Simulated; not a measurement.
# What BLYP and PBE0 cost for CH8AlP

CH8AlP has 11 atoms, and is taken here as neutral and with spin multiplicity 1. A geometry optimisation at the PBE0/def2-SVP level (90 basis functions) needed 18 s, on 2 threads of an Arm Neoverse V2.

Neighbour distances at the start: Al–P 2.29 Å, P–H 1.43 Å, Al–H 1.59 Å, C–H 1.10 to 1.11 Å. No bond of normal length joins AlPH4 and CH4, which come within 2.63 Å. Geometry optimisation, computed with an electronic-structure code. Settings: def2-SVP (90 functions). PBE0 took 18 s on 2 threads of an Arm Neoverse V2. Result: energy −626.16720 hartree, dipole 0.87 D.

Neighbour distances at the start: Al–P 2.30 Å, P–H 1.44 to 1.45 Å, Al–H 1.59 Å, C–H 1.11 Å. No bond of normal length joins AlPH4 and CH4, which come within 2.63 Å. Geometry optimisation, run with an electronic-structure code. Settings: def2-SVP (90 functions). BLYP-D4 took 26 s on 2 threads of an Arm Neoverse N1. Result: energy −626.43207 hartree, dipole 0.48 D.

The PBE0 run was launched with `dft run input.yaml --threads 2 --pin off --max-ram 3072MiB --backend cpu --events-out ev --progress --plain --runs-dir out`.

Each time is the wall time of a single run on a host shared with other jobs, which makes it rough. The program was a development build of December 2026, and later builds may differ in speed. Unless noted, its times include a search for a lower state from other starts. The results hold for the settings shown, and need not be converged.
